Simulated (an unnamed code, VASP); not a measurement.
# What HSE06 cost for Mg32HO32

The system is a supercell of composition Mg32HO32. A run at the HSE06 level (65 atoms, 1×1×1 shifted k mesh) took 30 s in the unnamed code, on one NVIDIA GB300 GPU and 8 threads of an Arm Neoverse V2.

Cell: 65 atoms, edges of 8.429 Å, angles of 90°, 9.21 Å³ per atom. Single point with forces, populations and analysis of states, run with the unnamed code. Settings: plane waves to 420 eV with PAW; a 1×1×1 shifted k mesh; spin-polarised; symmetry off. HSE06 took 30 s on one NVIDIA GB300 GPU and 8 threads of an Arm Neoverse V2. Result: gap 3.09 eV, largest force 0.072 eV/Å, net moment 1.00 μB.

The cell is the same as above. Single point with forces, stress, populations and fields on a grid, run with VASP 6.6.1. Settings: plane waves to 520 eV with PAW (H, Mg, O); a 1×1×1 shifted k mesh; spin-polarised; symmetry off. PBEsol result: gap 1.25 eV, pressure 1.0 GPa, largest force 0.018 eV/Å, net moment 1.00 μB.

The HSE06 run was launched with `dft run in.yaml --threads 8 --pin off --max-ram 118750MiB --runs-dir r --events-out ev --progress --plain --backend cuda --devices 0,`.

Times are wall-clock times, each measured once on a host shared with other jobs, which makes it rough. Other jobs may have used the GPU too. The unnamed code was a development build of December 2026, and later builds may differ in speed. With spin, its times can include a search for a lower state. Gaps lie between the cell's highest filled and lowest empty level on the k mesh. The 1×1×1 mesh is coarse, and a denser one would cost more. Results belong to these settings; their convergence is not shown here.
